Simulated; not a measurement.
# The cost of calculations on Mg31NbS32

The system is a supercell of composition Mg31NbS32 with a charge of +1 per cell. A run at the HSE06 level (64 atoms, 1×1×1 shifted k mesh) finished in 22 s, on one NVIDIA GB200 GPU and 8 threads of an Arm Neoverse V2.

Cell: 64 atoms, edges of 11.303 Å, angles of 90°, 22.56 Å³ per atom. Single point with forces, populations and analysis of states, run with an electronic-structure code. Settings: plane waves to 420 eV with PAW; a 1×1×1 shifted k mesh; no spin polarisation; symmetry off. HSE06 took 22 s on one NVIDIA GB200 GPU and 8 threads of an Arm Neoverse V2. Result: gap 1.37 eV, largest force 0.307 eV/Å.

Starting cell: 64 atoms, edges of 11.303 Å, angles of 90°, 22.56 Å³ per atom. Its atoms' positions may differ from those above. Relaxation of the atoms, computed with an electronic-structure code. Further output: populations. Settings: plane waves to 420 eV with PAW; a 1×1×1 shifted k mesh; no spin polarisation; symmetry off. PBEsol took 4.4 s on one NVIDIA GB200 GPU and 8 threads of an Arm Neoverse V2. Result: no gap.

The HSE06 run was launched with `dft run in.yaml --threads 8 --pin off --max-ram 118750MiB --runs-dir r --events-out ev --progress --plain --backend cuda --devices 0, --max-vram 170GiB`.

Times are wall-clock times, each measured once on a shared host, where other jobs can slow it. Other jobs may have used the GPU too. The program was a development build of December 2026, and later builds may differ in speed. Gaps lie between the cell's highest filled and lowest empty level on the k mesh. The 1×1×1 mesh is coarse, and a denser one would cost more. Results belong to these settings; their convergence is not shown here.
